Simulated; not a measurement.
# How long does r²SCAN take for WCu2Se4?

The system is a crystal of composition WCu2Se4. A relaxation of cell and atoms at the r²SCAN+rVV10 level (7 atoms, 4×4×8 k mesh) took 86 s, on 4 threads of an Arm Neoverse V1. Every run below took under five minutes.

Starting cell: 7 atoms, space group P4/mmm, edges of 6.910, 6.910 and 2.728 Å, angles of 90°, 18.61 Å³ per atom. Relaxation of cell and atoms, run with an electronic-structure code. Settings: plane waves to 500 eV with PAW; a 4×4×8 k mesh; no spin polarisation. r²SCAN+rVV10 took 86 s on 4 threads of an Arm Neoverse V1. Result: relaxed volume 19.37 Å³/atom, no gap.

Starting cell: 7 atoms, space group P4/mmm, edges of 6.684, 6.684 and 3.880 Å, angles of 90°, 24.76 Å³ per atom. Relaxation of cell and atoms, computed with an electronic-structure code. Further output: fields on a grid. Settings: plane waves to 420 eV with PAW; a 4×4×6 k mesh; no spin polarisation. PBEsol took 1.7 min on 4 threads of an Arm Neoverse V1. Result: relaxed volume 18.61 Å³/atom, no gap.

The r²SCAN+rVV10 run was launched with `dft run input.yaml --threads 4 --pin off --max-ram 4608MiB --backend cpu --events-out ev --progress --plain --runs-dir out`.

Times are wall-clock times, each measured once on a host shared with other jobs, which makes it rough. The times of the program are those of a development build of December 2026. Results belong to these settings; their convergence is not shown here.
